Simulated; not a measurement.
# The cost of calculations on YPd

The system is a crystal of composition YPd. A run at the r²SCAN level (2 atoms, 10×10×10 k mesh) needed 3.8 s, on 2 threads of an Intel Xeon Platinum 8259CL (Cascade Lake).

Cell: 2 atoms, space group Pm-3m, edges of 3.512 Å, angles of 90°, 21.67 Å³ per atom. Single points with forces and stress, computed with an electronic-structure code. Settings: no spin polarisation. Each run used 2 threads of an Intel Xeon Platinum 8259CL (Cascade Lake).

| Method | Basis | k mesh | Gap (eV) | Pressure (GPa) | Wall time |
| --- | --- | --- | --- | --- | --- |
| PBE | PAW, 420 eV | 6×6×6 | none | 0.0 | 0.70 s |
| r²SCAN | PAW, 500 eV | 10×10×10 | none | −1.1 | 3.8 s |

No ratio is drawn from the two times, since the runs differ in settings.

Starting cell: 2 atoms, space group Pm-3m, edges of 3.442 Å, angles of 90°, 20.38 Å³ per atom. Relaxation of cell and atoms, computed with an electronic-structure code. Settings: plane waves to 500 eV with PAW; a 12×12×12 k mesh; no spin polarisation. r²SCAN took 52 s on 1 thread of an Arm Neoverse V1. Result: relaxed volume 21.43 Å³/atom, no gap.

The r²SCAN (single point) run was launched with `dft run input.yaml --threads 2 --pin off --max-ram 2662MiB --backend cpu --events-out ev --progress --plain --runs-dir out`.

Each time is the wall time of a single run on a shared host, where other jobs can slow it. The times of the program are those of a development build of December 2026. Results belong to these settings; their convergence is not shown here.
